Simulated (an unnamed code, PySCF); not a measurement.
C2H4: results and run times by method

C2H4 (SMILES [CH-]C) has 6 atoms, and is taken here with a charge of −1 and with spin multiplicity 2. A run at the CCSD(T)/ma-def2-TZVP level (94 basis functions) took 96 s in PySCF, on 1 thread of an Intel Xeon Platinum 8259CL (Cascade Lake).

Neighbour distances: C–C 1.52 Å, C–H 1.11 to 1.13 Å. Single points, run with PySCF 2.14.0 (with in-house routines). Settings: ma-def2-TZVP (94 functions); unrestricted. Each one ran with 1 thread of an Intel Xeon Platinum 8259CL (Cascade Lake).

Method       Energy (hartree)  Correlation energy (hartree)  Wall time  Notes
HF           −77.94398         –                             0.69 s     density fitting
PBE0-D3(BJ)  −78.41178         –                             4.3 s      density fitting; also fields on a grid
MP2          −78.27473         −0.33073                      2.5 s      2 frozen orbitals
CCSD(T)      −78.31938         −0.37537                      96 s       2 frozen orbitals

No ratio to HF is drawn for PBE0-D3(BJ), MP2 or CCSD(T), since the runs differ in settings. The highest filled level lies above zero in at least one run, where the extra charge is then held only by the finite basis. MP2 gives 88 % of the correlation energy of CCSD(T).

Another geometry was used too. Neighbour distances: C–C 1.53 Å, C–H 1.11 to 1.19 Å. Single point, run with the unnamed code. Settings: def2-SVPD (72 functions); unrestricted; no search from other starts. r²SCAN-D4 result: energy −78.37081 hartree.

The r²SCAN-D4/def2-SVPD run was launched with:
    dft run input.yaml --threads 2 --pin off --max-ram 4350MiB --events-out events.jsonl --progress --plain --runs-dir runs

Times are wall-clock times, each measured once on a shared host, where other jobs can slow it. The unnamed code was a development build of December 2026. The results hold for the settings shown, and need not be converged.
